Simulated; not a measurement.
Si27C27F: results and run times by method

The system is a supercell of composition Si27C27F. A run at the HSE06 level (55 atoms, 1×1×1 shifted k mesh) took 37 s, on one NVIDIA H100 GPU and 2 threads of an AMD EPYC 7R13 (Zen 3), building on an earlier run. Every run below took under a minute.

Cell: 55 atoms, edges of 9.291 Å, angles of 60°, 10.31 Å³ per atom. Single points with forces, run with an electronic-structure code. Settings: spin-polarised; total moment held. Hardware for each run: one NVIDIA H100 GPU and 2 threads of an AMD EPYC 7R13 (Zen 3).

Method  Basis                         k mesh         Gap (eV)  Largest force (eV/Å)  Net moment (μB)  Wall time  Notes
r²SCAN  PAW (an earlier set), 500 eV  2×2×2 shifted  none      0.265                 1.00             6.4 s
HSE06   PAW (an earlier set), 420 eV  1×1×1 shifted  0.42      0.366                 1.00             37 s       started from an earlier run; also populations, field gradients and analysis of states

No ratio is drawn from the two times, since the runs differ in settings. At one k point in this cell, the results of HSE06 may be off.

Times are wall-clock times, each measured once on a shared host, where other jobs can slow it. Other jobs may have used the GPU too. The program was a development build of December 2026, and later builds may differ in speed. With spin, its times can include a search for a lower state. Gaps lie between the cell's highest filled and lowest empty level on the k mesh. The 1×1×1 mesh is coarse, and a denser one would cost more. The results hold for the settings shown, and need not be converged.
